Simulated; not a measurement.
# The cost of calculations on BGeH3F2

BGeH3F2 (SMILES F[BH][GeH2][F]) has 7 atoms, and is taken here as neutral and with spin multiplicity 3, which need not be its ground state. A run at the ωB97M-V/def2-SVP level (89 basis functions) finished in 8.5 s, on 2 threads of an Arm Neoverse V1. Every run below took under a minute.

Neighbour distances include: Ge–F 1.75 Å, B–Ge 2.08 Å, B–F 1.31 Å, Ge–H 1.54 Å. Single points, run with an electronic-structure code. Settings: unrestricted; density fitting. Each one ran with 2 threads of an Arm Neoverse V1.

| Method | Basis | Energy (hartree) | Wall time |
| --- | --- | --- | --- |
| ωB97M-V | def2-SVP (89 functions) | −2302.61831 | 8.5 s |
| ωB97X-V | def2-TZVPD (198 functions) | −2303.08921 | 19 s |

No ratio is drawn from the two times, since the runs differ in settings.

The ωB97M-V/def2-SVP run was launched with `dft run in.yaml --threads 2 --pin off --events-out ev --progress --plain --max-ram 4352MiB`.

Each time is the wall time of a single run on a shared host, where other jobs can slow it. The times of the program are those of a development build of December 2026. Unless noted, its times include a search for a lower state from other starts. The results hold for the settings shown, and need not be converged.
